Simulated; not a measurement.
# LaCl at 2 levels of theory: results, times and hardware

The system is a crystal of composition LaCl. A run at the r²SCAN level (4 atoms, 12×12×6 k mesh) needed 49 s, on 1 thread of an Intel Xeon Platinum 8175M (Skylake). Every run below took under five minutes.

Starting cell: 4 atoms, space group P6_3/mmc, edges of 4.307, 4.307 and 6.648 Å, angles of 90°, 90° and 120°, 26.71 Å³ per atom. Relaxation of cell and atoms, run with an electronic-structure code. Settings: plane waves to 420 eV with PAW; a 12×12×6 k mesh; no spin polarisation. PBE took 4.4 min on 1 thread of an Intel Xeon Platinum 8175M (Skylake). Result: relaxed volume 26.26 Å³/atom, no gap.

Another cell: 4 atoms, space group P6_3/mmc, edges of 4.017, 4.017 and 7.517 Å, angles of 90°, 90° and 120°, 26.26 Å³ per atom. Single point with forces and stress, computed with an electronic-structure code. Settings: plane waves to 500 eV with PAW; a 12×12×6 k mesh; no spin polarisation. r²SCAN took 49 s on 1 thread of an Intel Xeon Platinum 8175M (Skylake). Result: no gap, pressure 0.2 GPa.

The r²SCAN run was launched with `dft run input.yaml --threads 1 --pin off --max-ram 2560MiB --backend cpu --events-out ev --progress --plain --runs-dir out`.

Each time is the wall time of a single run on a host shared with other jobs, which makes it rough. The times of the program are those of a development build of December 2026. Results belong to these settings; their convergence is not shown here.
